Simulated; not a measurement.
Timings for NaIn26P26: PBE, HSE06 and more

The system is a supercell of composition NaIn26P26 with a charge of +1 per cell. A run at the HSE06 level (53 atoms, 1×1×1 shifted k mesh) needed 24 s, on one NVIDIA H100 GPU and 2 threads of an AMD EPYC 7R13 (Zen 3), building on an earlier run.

Cell: 53 atoms, edges of 12.533 Å, angles of 60°, 26.27 Å³ per atom. Single points with forces, computed with an electronic-structure code. Settings: no spin polarisation. Each run used one NVIDIA H100 GPU and 2 threads of an AMD EPYC 7R13 (Zen 3).

Method  Basis                         k mesh         Gap (eV)  Largest force (eV/Å)  Wall time  Notes
PBE     PAW (an earlier set), 420 eV  2×2×2 shifted  0.49      0.012                 18 s       started from an earlier run; also populations and analysis of states
r²SCAN  PAW (an earlier set), 500 eV  2×2×2 shifted  0.61      0.187                 10 s
HSE06   PAW (an earlier set), 420 eV  1×1×1 shifted  –         0.374                 24 s       started from an earlier run; also populations and analysis of states

No ratio to PBE is drawn for r²SCAN or HSE06, since the runs differ in settings. At one k point in this cell, the results of HSE06 may be off.

Each time is the wall time of a single run on a host shared with other jobs, which makes it rough. Other jobs may have used the GPU too. The program was a development build of December 2026, and later builds may differ in speed. Gaps lie between the cell's highest filled and lowest empty level on the k mesh. Results belong to these settings; their convergence is not shown here.
